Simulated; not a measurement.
# CBN: results and run times by method

CBN has 3 atoms, and is taken here with a charge of +1 and with spin multiplicity 4, which need not be its ground state. A run at the CCSD(T)/def2-QZVPP level (171 basis functions) took 2.1 min, on 4 threads of an Arm Neoverse V2.

Neighbour distances: C–N 1.17 Å, B–C 1.45 Å. Single points, computed with an electronic-structure code. Settings: unrestricted.

| Method | Basis | Energy (hartree) | Correlation energy (hartree) | Wall time | Hardware | Notes |
| --- | --- | --- | --- | --- | --- | --- |
| PBE | cc-pVDZ (42 functions) | −116.89842 | – | 7.5 s | 1 thread, Arm Neoverse V1 |  |
| r²SCAN | cc-pVDZ (42 functions) | −116.99260 | – | 14 s | 1 thread, Arm Neoverse V1 | also forces |
| HF | cc-pVDZ (42 functions) | −116.45728 | – | 1.1 s | 1 thread, Arm Neoverse V1 |  |
| B3LYP | cc-pVDZ (42 functions) | −117.05239 | – | 2.7 s | 1 thread, Arm Neoverse V1 |  |
| CAM-B3LYP | cc-pVDZ (42 functions) | −116.98276 | – | 3.0 s | 1 thread, Arm Neoverse V1 |  |
| ωB97X-V | cc-pVDZ (42 functions) | −117.00872 | – | 13 s | 1 thread, Arm Neoverse V1 |  |
| B2PLYP | cc-pVDZ (42 functions) | −116.93558 | – | 4.5 s | 1 thread, Arm Neoverse V1 | 3 frozen orbitals |
| RPA@PBE | cc-pVDZ (42 functions) | −116.86736 | −0.43171 | 8.5 s | 1 thread, Arm Neoverse V1 | 3 frozen orbitals |
| CCSD(T) | cc-pVDZ (42 functions) | −116.73677 | −0.27950 | 13 s | 1 thread, Arm Neoverse V1 | no frozen orbitals |
| CCSD(T) | def2-TZVPP (93 functions) | −116.82309 | −0.33281 | 11 s | 1 × NVIDIA H100 + 2 threads, AMD EPYC 7R13 (Zen 3) | 3 frozen orbitals |
| CCSD(T) | def2-QZVPP (171 functions) | −116.84762 | −0.35271 | 2.1 min | 4 threads, Arm Neoverse V2 | 3 frozen orbitals |

No ratio to PBE/cc-pVDZ is drawn for the higher levels, because of different hardware or settings or searches for a lower state.

The CCSD(T)/def2-QZVPP run was launched with `dft run in.yaml --threads 4 --pin off --events-out ev --progress --plain --max-ram 9574MiB`.

Each time is the wall time of a single run on a shared host, where other jobs can slow it. Other jobs may have used the GPU too. The times of the program are those of a development build of December 2026. Unless noted, its times include a search for a lower state from other starts. Results belong to these settings; their convergence is not shown here.
